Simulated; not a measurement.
# How long does B3LYP take for Cs2?

Cs2 (SMILES [Cs][Cs]) has 2 atoms, and is taken here as neutral and with spin multiplicity 3, which need not be its ground state. A run at the B3LYP-D4/def2-QZVPP level (124 basis functions) needed 18 s, on 2 threads of an AMD EPYC 7R43 (Zen 3). Every run below took under five minutes.

Neighbour distances: Cs–Cs 5.83 Å. Single points, computed with an electronic-structure code. Settings: def2-QZVPP (124 functions); unrestricted; core potential. Each one ran with 2 threads of an AMD EPYC 7R43 (Zen 3).

| Method | Energy (hartree) | Wall time |
| --- | --- | --- |
| PBE-D4 | −40.30167 | 20 s |
| r²SCAN-D4 | −40.30051 | 59 s |
| B3LYP-D4 | −40.30833 | 18 s |
| PBE0-D4 | −40.28635 | 24 s |

No ratio to PBE-D4 is drawn for r²SCAN-D4, B3LYP-D4 or PBE0-D4, because of searches for a lower state.

The B3LYP-D4 run was launched with `dft run input.yaml --threads 2 --pin off --max-ram 5120MiB --backend cpu --events-out ev --progress --plain --runs-dir out`.

Each time is the wall time of a single run on a host shared with other jobs, which makes it rough. The program was a development build of December 2026, and later builds may differ in speed. Unless noted, its times include a search for a lower state from other starts. The results hold for the settings shown, and need not be converged.
